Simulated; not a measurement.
# How long does CCSD(T) take for CH2AlSi?

CH2AlSi (SMILES [CH2]1[Al][Si]1) has 5 atoms, and is taken here as neutral and with spin multiplicity 2. A run at the CCSD(T)/def2-TZVP level (117 basis functions) finished in 27 s, on 1 thread of an Arm Neoverse V1. Every run below took under a minute.

Neighbour distances: Al–Si 2.45 Å, Si–C 1.81 Å, Al–C 2.26 Å, C–H 1.10 to 1.11 Å. Single points, run with an electronic-structure code. Settings: unrestricted. Each one ran with 1 thread of an Arm Neoverse V1.

| Method | Basis | Energy (hartree) | Correlation energy (hartree) | Dipole (D) | Wall time | Notes |
| --- | --- | --- | --- | --- | --- | --- |
| PBE0 | def2-TZVPD (141 functions) | −570.87855 | – | 1.12 | 9.9 s | also forces |
| CCSD(T) | def2-TZVP (117 functions) | −570.17915 | −0.36956 | – | 27 s | 11 frozen orbitals |

No ratio is drawn from the two times, since the runs differ in settings. ⟨S²⟩ of the unrestricted determinant reaches 0.98, against 0.75 for a pure spin state.

Another geometry was used too. Neighbour distances: Al–Si 2.47 Å, Si–C 1.93 Å, Al–C 2.06 Å, C–H 1.10 to 1.11 Å. Single point, computed with an electronic-structure code. Settings: def2-SVP (60 functions); unrestricted; no search from other starts. r²SCAN-D4 took 4.8 s on 1 thread of an Arm Neoverse V1. Result: energy −570.83023 hartree.

⟨S²⟩ of the unrestricted determinant reaches 1.18, against 0.75 for a pure spin state.

The CCSD(T)/def2-TZVP run was launched with `dft run input.yaml --threads 1 --pin off --max-ram 2610MiB --events-out events.jsonl --progress --plain --runs-dir runs`.

Times are wall-clock times, each measured once on a shared host, where other jobs can slow it. The program was a development build of December 2026, and later builds may differ in speed. Unless noted, its times include a search for a lower state from other starts. Results belong to these settings; their convergence is not shown here.
